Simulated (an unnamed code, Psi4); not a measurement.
The cost of calculations on MoN2H2F2

MoN2H2F2 (SMILES [NH]=[Mo](=[NH])([F])[F]) has 7 atoms, and is taken here as neutral and with spin multiplicity 1. A run at the CCSD(T)/def2-TZVPP level (208 basis functions) needed 2.8 min in the unnamed code, on 4 threads of an Arm Neoverse V1.

Neighbour distances: Mo–F 1.86 Å, Mo–N 1.71 Å, N–H 1.01 Å. Single points, computed with the unnamed code. Settings: core potential. Each one ran with 4 threads of an Arm Neoverse V1.

Method      Basis                       Energy (hartree)  Correlation energy (hartree)  HOMO–LUMO gap (eV)  Dipole (D)  Wall time  Notes
BLYP-D4     def2-TZVPP (208 functions)  −378.86368        –                             4.20                –           1.8 s
revPBE-D4   def2-TZVPP (208 functions)  −378.87977        –                             4.27                –           1.7 s
B97M-V      def2-TZVPP (208 functions)  −378.80138        –                             4.69                –           8.0 s
r²SCAN-D4   def2-TZVPP (208 functions)  −378.79708        –                             4.60                2.91        4.2 s      also forces
HSE06-D4    def2-TZVPP (208 functions)  −378.53727        –                             5.62                –           2.5 s
PBE0-D4     def2-TZVPP (208 functions)  −378.55100        –                             6.40                –           2.4 s
r²SCANh-D4  def2-TZVPP (208 functions)  −378.74438        –                             5.41                –           4.2 s
PBE-QIDH    def2-TZVPP (208 functions)  −378.44611        –                             –                   –           4.9 s      4 frozen orbitals
MP2         def2-QZVPP (369 functions)  −378.34050        −1.66007                      –                   –           13 s       4 frozen orbitals
RPA@PBE     def2-TZVPP (208 functions)  −378.74197        −2.16981                      –                   –           4.7 s      4 frozen orbitals
CCSD(T)     def2-TZVPP (208 functions)  −378.20105        −1.54006                      –                   –           2.8 min    4 frozen orbitals

On like hardware and at like settings, PBE-QIDH/def2-TZVPP took about 2.7 times as long as BLYP-D4/def2-TZVPP, RPA@PBE/def2-TZVPP about 2.6 times and CCSD(T)/def2-TZVPP about 94 times. No ratio to BLYP-D4/def2-TZVPP is drawn for r²SCAN-D4/def2-TZVPP or MP2/def2-QZVPP, since the runs differ in settings.

Neighbour distances: Mo–F 1.86 Å, Mo–N 1.71 Å, N–H 1.01 Å. Single points, run with Psi4 1.11. Settings: density fitting; core potential. Each run used 2 threads of an AMD EPYC 7R43 (Zen 3).

Method     Basis                       Energy (hartree)  Correlation energy (hartree)  HOMO–LUMO gap (eV)  Dipole (D)  Notes
PBE-D4     def2-TZVPP (208 functions)  −378.62942        –                             4.25                2.82
r²SCAN-D4  def2-TZVPP (208 functions)  −378.79709        –                             4.61                2.91
ωB97M-V    def2-TZVPP (208 functions)  −378.68942        –                             10.77               3.09
MP2        def2-QZVPP (369 functions)  −378.34013        −1.65973                      –                   –           4 frozen orbitals; density fitting for correlation
CCSD(T)    def2-TZVPP (208 functions)  −378.20172        −1.54074                      –                   –           4 frozen orbitals; density fitting for correlation

No ratio to PBE-D4/def2-TZVPP is drawn for the higher levels, since the runs differ in settings.

The CCSD(T)/def2-TZVPP (unnamed code) run was launched with:
    dft run in.yaml --threads 4 --pin off --events-out ev --progress --plain --max-ram 10444MiB

Times are wall-clock times, each measured once on a host shared with other jobs, which makes it rough. The unnamed code was a development build of December 2026, and later builds may differ in speed. Unless noted, its times include a search for a lower state from other starts. The results hold for the settings shown, and need not be converged.
